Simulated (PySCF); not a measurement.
# C4H7NS: results and run times by method

C4H7NS (SMILES C=CC(=S)NC) has 13 atoms, and is taken here as neutral and with spin multiplicity 1. An NMR calculation at the PBE0/pcSseg-1 level (144 basis functions) needed 13 s in PySCF, on 1 thread of an Arm Neoverse V1.

Neighbour distances include: C–S 1.65 Å, C–N 1.34 to 1.44 Å, C–C 1.33 to 1.46 Å, N–H 1.01 Å. NMR calculations, computed with PySCF 2.14.0 (with in-house routines). Settings: pcSseg-1 (144 functions); density fitting. Each run used 1 thread of an Arm Neoverse V1.
- LC-ωPBE: 25 s; mean C shielding 56.6 ppm, mean H shielding 26.52 ppm, HOMO–LUMO gap 9.13 eV
- PBE0: 13 s; mean C shielding 58.9 ppm, mean H shielding 26.49 ppm, HOMO–LUMO gap 4.34 eV

Each time is the wall time of a single run on a host shared with other jobs, which makes it rough. The results hold for the settings shown, and need not be converged.
